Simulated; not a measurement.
# What PBE and CCSD(T) cost for AlB2H5O

AlB2H5O (SMILES [BH2][Al]([BH2])[OH]) has 9 atoms, and is taken here as neutral and with spin multiplicity 1. A run at the CCSD(T)/def2-TZVPP level (205 basis functions) needed 52 s, on 2 threads of an Arm Neoverse V2. Every run below took under a minute.

Neighbour distances: Al–O 1.71 Å, Al–B 2.13 Å, O–H 0.96 Å, B–H 1.20 Å. Single points, computed with an electronic-structure code. Settings: def2-TZVPP (205 functions). Hardware for each run: 2 threads of an Arm Neoverse V2.
- PBE-D4: 1.9 s; energy −370.06067 hartree
- r²SCAN-D4: 4.3 s; energy −370.26836 hartree
- B3LYP-D4: 2.5 s; energy −370.42367 hartree
- PBE0-D4: 2.7 s; energy −370.10217 hartree, HOMO–LUMO gap 4.12 eV
- ωB97M-V: 8.5 s; energy −370.29649 hartree
- CCSD(T) (8 frozen orbitals): 52 s; energy −369.66803 hartree, correlation energy −0.57412 hartree

At the same numerical settings on the same kind of machine, r²SCAN-D4 took about 2.3 times as long as PBE-D4, ωB97M-V about 4.5 times and CCSD(T) about 27 times.

The CCSD(T) run was launched with `dft run in.yaml --threads 2 --pin off --events-out ev --progress --plain --max-ram 4352MiB`.

Each time is the wall time of a single run on a host shared with other jobs, which makes it rough. The times of the program are those of a development build of December 2026. Unless noted, its times include a search for a lower state from other starts. Results belong to these settings; their convergence is not shown here.
